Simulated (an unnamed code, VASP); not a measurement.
# Ca2CuO2Br2 at 2 levels of theory: results, times and hardware

The system is a periodic cell of composition Ca2CuO2Br2. A run at the r²SCAN+U level (7 atoms, 7×7×7 k mesh) needed 2.0 h in VASP, with 1 MPI rank on an Intel Xeon Platinum 8375C (Ice Lake).

Starting cell: 7 atoms, space group P1, edges of 4.105, 3.986 and 8.286 Å, angles of 75.8°, 73.6° and 90°, 17.96 Å³ per atom. Relaxation of cell and atoms, computed with the unnamed code. Further output: DOS, populations and fields on a grid. Settings: plane waves to 420 eV with PAW; a 5×5×3 shifted k mesh; spin-polarised; started from an earlier run; PBE+U (U = 2.6 eV on Cu). Result: relaxed volume 20.78 Å³/atom, no gap, net moment 0.26 μB.

Another cell: 7 atoms, space group I4/mmm, edges of 8.987 Å, angles of 155.3°, 155.3° and 35.2°, 18.09 Å³ per atom. Single point with forces, stress and fields on a grid, computed with VASP 6.6.1. Settings: plane waves to 660 eV with PAW (Br, Ca_sv, Cu, O); a 7×7×7 k mesh; no spin polarisation. r²SCAN+U (U = 2.59 eV on Cu) took 2.0 h with 1 MPI rank on an Intel Xeon Platinum 8375C (Ice Lake). Result: no gap, pressure 1.2 GPa, largest force 0.114 eV/Å.

The time of r²SCAN+U includes a first step with PBE, which took 23 min.

Each step of the r²SCAN+U run was launched with `mpirun -np 1 vasp_std > vasp.out`.

Each time is the wall time of a single run on a shared host, where other jobs can slow it. Some runs may not have reached the lowest state. The results hold for the settings shown, and need not be converged.
